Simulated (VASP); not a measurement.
# The cost of calculations on Na2LiInF6

The system is a crystal of composition Na2LiInF6. A run at the r²SCAN level (10 atoms, 6×6×6 k mesh) took 30 min in VASP, with 1 MPI rank on an Intel Xeon Platinum 8481C (Sapphire Rapids).

Cell: 10 atoms, space group Fm-3m, edges of 5.785 Å, angles of 60°, 13.69 Å³ per atom. Single points with forces and stress, run with VASP 6.6.1. Settings: no spin polarisation.
- PBE (plane waves to 750 eV with PAW (F, In_d, Li_sv, Na_pv); 3×3×3 mesh): 54 s with 1 MPI rank on an AMD EPYC 7R13 (Zen 3); gap 4.86 eV, pressure −0.3 GPa, largest force 0.024 eV/Å
- r²SCAN (plane waves to 830 eV with PAW (F, In_d, Li_sv, Na_pv); 6×6×6 mesh): 30 min with 1 MPI rank on an Intel Xeon Platinum 8481C (Sapphire Rapids); gap 5.70 eV, pressure −3.5 GPa, largest force 0.170 eV/Å

No cost ratio is given, since the runs differ in hardware and settings. The time of r²SCAN includes a first step with PBE, which took 6.0 min.

Each step of the r²SCAN run was launched with `mpirun -np 1 vasp_std > vasp.out`.

Each time is the wall time of a single run on a shared host, where other jobs can slow it. Gaps are read on the k mesh, which can miss the band edges. Results belong to these settings; their convergence is not shown here.
